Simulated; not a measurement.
# The cost of calculations on C2H5NS

C2H5NS has 9 atoms, and is taken here with a charge of −1 and with spin multiplicity 2. A run at the RPA@HF/cc-pVTZ-DK level (194 basis functions) needed 21 s, on 2 threads of an Arm Neoverse V2.

Neighbour distances: C–S 1.81 Å, C–N 1.26 to 1.44 Å, S–H 1.34 Å, C–H 1.09 to 1.10 Å. Single point with forces, run with an electronic-structure code. Settings: aug-cc-pVDZ (141 functions); unrestricted. revPBE0-D4 took 28 s on 2 threads of an Arm Neoverse V2. Result: energy −532.02476 hartree.

Another geometry was used too. Neighbour distances: C–N 1.57 to 1.80 Å, S–H 1.68 Å. No bond of normal length joins its 6 pieces, which come within 1.36 Å. The geometry need not be a minimum. Single point, run with an electronic-structure code. Settings: cc-pVTZ-DK (194 functions); unrestricted; density fitting. RPA@HF (8 frozen orbitals) took 21 s on 2 threads of an Arm Neoverse V2. Result: energy −532.29621 hartree, correlation energy −0.84751 hartree.

⟨S²⟩ of the unrestricted determinant reaches 1.57, against 0.75 for a pure spin state.

The RPA@HF/cc-pVTZ-DK run was launched with `dft run in.yaml --threads 2 --pin off --events-out ev --progress --plain --max-ram 4352MiB`.

Each time is the wall time of a single run on a host shared with other jobs, which makes it rough. The program was a development build of December 2026, and later builds may differ in speed. Unless noted, its times include a search for a lower state from other starts. The results hold for the settings shown, and need not be converged.
